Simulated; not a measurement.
# LiGe at 13 levels of theory: results, times and hardware

LiGe has 2 atoms, and is taken here as neutral and with spin multiplicity 4, which need not be its ground state. A run at the full CI/cc-pVTZ level (73 basis functions) took 20 min, on 1 thread of an Arm Neoverse N1.

Neighbour distances: Li–Ge 2.39 Å. The geometry need not be a minimum. Single points, computed with an electronic-structure code. Each one ran with 1 thread of an Arm Neoverse N1.

| Method | Basis | Energy (hartree) | Correlation energy (hartree) | Dipole (D) | Wall time | Notes |
| --- | --- | --- | --- | --- | --- | --- |
| PBE | cc-pVTZ (73 functions) | −2084.16582 | – | – | 3.5 s | unrestricted |
| r²SCAN | cc-pVTZ (73 functions) | −2084.49202 | – | 5.89 | 9.0 s | unrestricted; also forces |
| HF | cc-pVTZ (73 functions) | −2082.83881 | – | – | 1.9 s | unrestricted |
| B3LYP | cc-pVTZ (73 functions) | −2084.55473 | – | – | 4.2 s | unrestricted |
| BHLYP | cc-pVTZ (73 functions) | −2084.48352 | – | – | 4.2 s | unrestricted |
| HSE06 | cc-pVTZ (73 functions) | −2084.22484 | – | – | 4.7 s | unrestricted |
| B2PLYP | cc-pVTZ (73 functions) | −2084.07560 | – | – | 5.5 s | 15 frozen orbitals; unrestricted |
| MP2 | cc-pVDZ (41 functions) | −2082.84898 | −0.08084 | – | 1.9 s | no frozen orbitals; unrestricted; also forces |
| RPA@PBE | cc-pVTZ (73 functions) | −2082.97110 | −0.15090 | – | 4.6 s | 15 frozen orbitals; unrestricted |
| SC-NEVPT2(5,5) | cc-pVTZ (73 functions) | −2082.90502 | – | – | 9.5 s | frozen core; restricted open-shell |
| CCSD(T) | cc-pVTZ (73 functions) | −2082.92388 | −0.08504 | – | 12 s | 15 frozen orbitals; unrestricted; also forces |
| CCSDT(Q) | cc-pVTZ (73 functions) | −2082.92475 | −0.08592 | – | 36 s | 15 frozen orbitals; unrestricted |
| full CI | cc-pVTZ (73 functions) | −2082.92421 | – | – | 20 min | 15 frozen orbitals; restricted open-shell |

No ratio to PBE/cc-pVTZ is drawn for the higher levels, because of different settings or searches for a lower state. CCSDT(Q)/cc-pVTZ lies 0.87 millihartree below CCSD(T)/cc-pVTZ.

The full CI/cc-pVTZ run was launched with `dft run in.yaml --threads 1 --pin off --events-out ev --progress --plain --max-ram 2393MiB`.

Times are wall-clock times, each measured once on a shared host, where other jobs can slow it. The times of the program are those of a development build of December 2026. Unless noted, its times include a search for a lower state from other starts. Results belong to these settings; their convergence is not shown here.
